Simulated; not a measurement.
What HF and r²SCAN cost for C4H5ClF2

C4H5ClF2 (SMILES FC1CC1(F)CCl) has 12 atoms, and is taken here as neutral and with spin multiplicity 1. A run at the r²SCAN-D4/def2-SVP level (127 basis functions) took 2.4 s, on 2 threads of an Intel Xeon at 2.7 GHz. Every run below took under ten seconds.

Neighbour distances: C–Cl 1.79 Å, C–F 1.36 to 1.37 Å, C–C 1.50 Å, C–H 1.08 to 1.09 Å. Single points, computed with an electronic-structure code. Each one ran with 2 threads of an Intel Xeon at 2.7 GHz.

Method     Basis                     Energy (hartree)  Wall time  Notes
r²SCAN-D4  def2-SVP (127 functions)  −814.65558        2.4 s      no search from other starts
HF         STO-3G (44 functions)     −803.14642        0.33 s

No ratio is drawn from the two times, since the runs differ in settings.

The r²SCAN-D4/def2-SVP run was launched with:
    dft run input.yaml --threads 2 --pin off --max-ram 4350MiB --events-out events.jsonl --progress --plain --runs-dir runs

Each time is the wall time of a single run on a shared host, where other jobs can slow it. The times of the program are those of a development build of December 2026. Unless noted, its times include a search for a lower state from other starts. Results belong to these settings; their convergence is not shown here.
